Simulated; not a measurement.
# C2H4ClNTe: results and run times by method

C2H4ClNTe (SMILES N=C(Cl)C[TeH]) has 9 atoms, and is taken here as neutral and with spin multiplicity 1. A run at the CCSD(T)/def2-TZVPP level (241 basis functions) needed 3.8 min, on 4 threads of an Arm Neoverse V2. Every run below took under five minutes.

Neighbour distances include: C–Te 2.16 Å, C–Cl 1.77 Å, C–N 1.25 Å, C–C 1.48 Å. Single points, run with an electronic-structure code. Settings: core potential. Each one ran with 4 threads of an Arm Neoverse V2.

| Method | Basis | Energy (hartree) | Correlation energy (hartree) | HOMO–LUMO gap (eV) | Dipole (D) | Wall time | Notes |
| --- | --- | --- | --- | --- | --- | --- | --- |
| LDA | def2-TZVPP (241 functions) | −858.60476 | – | 3.04 | – | 1.3 s |  |
| revPBE-D4 | def2-TZVPP (241 functions) | −861.59865 | – | 3.13 | – | 2.1 s |  |
| B97M-V | def2-TZVPP (241 functions) | −861.51038 | – | 3.60 | – | 9.0 s |  |
| r²SCAN-D4 | def2-TZVPP (241 functions) | −861.64606 | – | 3.49 | 0.60 | 5.5 s | also forces |
| BHLYP-D4 | def2-TZVPP (241 functions) | −861.51126 | – | 6.89 | – | 4.7 s |  |
| HSE06-D4 | def2-TZVPP (241 functions) | −861.33771 | – | 4.27 | – | 3.6 s |  |
| PBE0-D4 | def2-TZVPP (241 functions) | −861.35478 | – | 5.03 | – | 3.3 s |  |
| B2PLYP | def2-TZVPP (241 functions) | −861.22515 | – | – | – | 6.5 s | 12 frozen orbitals |
| MP2 | def2-QZVPP (443 functions) | −860.48033 | −1.40501 | – | – | 21 s | 12 frozen orbitals |
| RPA@PBE | def2-TZVPP (241 functions) | −860.75441 | −1.75954 | – | – | 6.5 s | 12 frozen orbitals |
| CCSD(T) | def2-TZVPP (241 functions) | −860.30071 | −1.24580 | – | – | 3.8 min | 12 frozen orbitals |

On like hardware and at like settings, B2PLYP/def2-TZVPP took about 5.0 times as long as LDA/def2-TZVPP, RPA@PBE/def2-TZVPP about 5.0 times and CCSD(T)/def2-TZVPP about 180 times. No ratio to LDA/def2-TZVPP is drawn for r²SCAN-D4/def2-TZVPP or MP2/def2-QZVPP, since the runs differ in settings.

The CCSD(T)/def2-TZVPP run was launched with `dft run in.yaml --threads 4 --pin off --events-out ev --progress --plain --max-ram 10444MiB`.

Times are wall-clock times, each measured once on a shared host, where other jobs can slow it. The program was a development build of December 2026, and later builds may differ in speed. Unless noted, its times include a search for a lower state from other starts. Results belong to these settings; their convergence is not shown here.
